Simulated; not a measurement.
# Be2Te3 at 6 levels of theory: results, times and hardware

Be2Te3 has 5 atoms, and is taken here with a charge of −1 and with spin multiplicity 2. A run at the CCSD(T)/def2-SVPD level (129 basis functions) needed 2.5 min, on 4 threads of an Arm Neoverse V2, building on an earlier run. Every run below took under five minutes.

Neighbour distances: Be–Te 2.19 to 2.27 Å. Single points, computed with an electronic-structure code. Settings: unrestricted; no search from other starts; core potential; started from an earlier run. Each run used 4 threads of an Arm Neoverse V2.

| Method | Basis | Energy (hartree) | Correlation energy (hartree) | Wall time | Notes |
| --- | --- | --- | --- | --- | --- |
| PBE-D4 | def2-TZVPD (221 functions) | −833.72765 | – | 11 s | also forces |
| r²SCAN-D4 | def2-TZVPD (221 functions) | −834.10298 | – | 25 s |  |
| HSE06-D4 | def2-TZVPD (221 functions) | −833.78078 | – | 21 s |  |
| PBE0-D4 | def2-TZVPD (221 functions) | −833.78647 | – | 18 s |  |
| PBE-QIDH | def2-TZVPD (221 functions) | −833.28741 | – | 24 s | 12 frozen orbitals |
| CCSD(T) | def2-SVPD (129 functions) | −830.90418 | −0.44775 | 2.5 min | 12 frozen orbitals |

No ratio to PBE-D4/def2-TZVPD is drawn for the higher levels, since the runs differ in settings.

The CCSD(T)/def2-SVPD run was launched with `dft run in.yaml --threads 4 --pin off --events-out ev --progress --plain --max-ram 4787MiB`.

Times are wall-clock times, each measured once on a shared host, where other jobs can slow it. The program was a development build of December 2026, and later builds may differ in speed. The results hold for the settings shown, and need not be converged.
